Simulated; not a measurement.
# How long does HSE06 take for Ga4SbAs3?

The system is a crystal of composition Ga4SbAs3. A run at the HSE06 level (8 atoms, 6×6×2 k mesh) finished in 6.1 min, on 4 threads of an Intel Xeon Platinum 8259CL (Cascade Lake).

Cell: 8 atoms, space group P3m1, edges of 4.081, 4.081 and 13.467 Å, angles of 90°, 90° and 120°, 24.27 Å³ per atom. Single points with forces, stress and bands on a path, run with an electronic-structure code. Settings: no spin polarisation. Each run used 4 threads of an Intel Xeon Platinum 8259CL (Cascade Lake).

| Method | Basis | k mesh | Gap (eV) | Pressure (GPa) | Largest force (eV/Å) | Wall time | Notes |
| --- | --- | --- | --- | --- | --- | --- | --- |
| PBE | PAW, 420 eV | 12×12×2 | none | 2.4 | 0.065 | 22 s | also fields on a grid |
| r²SCAN | PAW, 500 eV | 12×12×2 | none | −0.1 | 0.044 | 24 s |  |
| HSE06 | PAW, 420 eV | 6×6×2 | 0.26 | 0.3 | 0.085 | 6.1 min |  |

No ratio to PBE is drawn for r²SCAN or HSE06, since the runs differ in settings.

Starting cell: 8 atoms, space group P3m1, edges of 4.141, 4.141 and 13.620 Å, angles of 90°, 90° and 120°, 25.29 Å³ per atom. Relaxation of cell and atoms, run with an electronic-structure code. Further output: fields on a grid. Settings: plane waves to 500 eV with PAW; a 6×6×2 k mesh; no spin polarisation. r²SCAN took 50 s on 4 threads of an Intel Xeon Platinum 8259CL (Cascade Lake). Result: relaxed volume 24.27 Å³/atom, no gap.

The HSE06 run was launched with `dft run input.yaml --threads 4 --pin off --max-ram 6451MiB --backend cpu --events-out ev --progress --plain --runs-dir out`.

Times are wall-clock times, each measured once on a shared host, where other jobs can slow it. The times of the program are those of a development build of December 2026. Gaps are read on the k mesh, which can miss the band edges. Results belong to these settings; their convergence is not shown here.
